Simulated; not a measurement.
# C2H2ClFOTi at 11 levels of theory: results, times and hardware

C2H2ClFOTi (SMILES C#[C][Ti]([OH])([F])[Cl]) has 8 atoms, and is taken here as neutral and with spin multiplicity 1. A run at the CCSD(T)/def2-TZVPP level (258 basis functions) finished in 6.3 min, on 4 threads of an Arm Neoverse V2.

Neighbour distances include: Ti–Cl 2.19 Å, Ti–F 1.74 Å, Ti–O 1.75 Å, Ti–C 2.01 Å. Single points, run with an electronic-structure code. Each one ran with 4 threads of an Arm Neoverse V2.

| Method | Basis | Energy (hartree) | Correlation energy (hartree) | HOMO–LUMO gap (eV) | Dipole (D) | Wall time | Notes |
| --- | --- | --- | --- | --- | --- | --- | --- |
| LDA | def2-TZVPP (258 functions) | −1557.03188 | – | 3.33 | – | 2.0 s |  |
| BLYP-D4 | def2-TZVPP (258 functions) | −1562.43793 | – | 3.31 | – | 3.9 s |  |
| B97M-V | def2-TZVPP (258 functions) | −1562.03316 | – | 3.67 | – | 15 s |  |
| r²SCAN-D4 | def2-TZVPP (258 functions) | −1562.24797 | – | 3.68 | 2.39 | 8.5 s | also forces |
| HSE06-D4 | def2-TZVPP (258 functions) | −1561.76209 | – | 4.65 | – | 5.5 s |  |
| PBE0-D4 | def2-TZVPP (258 functions) | −1561.78968 | – | 5.43 | – | 4.9 s |  |
| r²SCAN0-D4 | def2-TZVPP (258 functions) | −1562.15940 | – | 5.65 | – | 8.5 s |  |
| PBE-QIDH | def2-TZVPP (258 functions) | −1561.54863 | – | – | – | 9.0 s | 14 frozen orbitals |
| MP2 | def2-QZVPP (451 functions) | −1560.92261 | −1.52481 | – | – | 25 s | 14 frozen orbitals |
| RPA@PBE | def2-TZVPP (258 functions) | −1561.41223 | −2.18127 | – | – | 15 s | 14 frozen orbitals |
| CCSD(T) | def2-TZVPP (258 functions) | −1560.85488 | −1.49576 | – | – | 6.3 min | 14 frozen orbitals |

With matching settings and hardware, PBE-QIDH/def2-TZVPP took about 4.5 times as long as LDA/def2-TZVPP, RPA@PBE/def2-TZVPP about 7.3 times and CCSD(T)/def2-TZVPP about 190 times. No ratio to LDA/def2-TZVPP is drawn for r²SCAN-D4/def2-TZVPP or MP2/def2-QZVPP, since the runs differ in settings.

The CCSD(T)/def2-TZVPP run was launched with `dft run in.yaml --threads 4 --pin off --events-out ev --progress --plain --max-ram 10444MiB`.

Times are wall-clock times, each measured once on a host shared with other jobs, which makes it rough. The times of the program are those of a development build of December 2026. Unless noted, its times include a search for a lower state from other starts. Results belong to these settings; their convergence is not shown here.
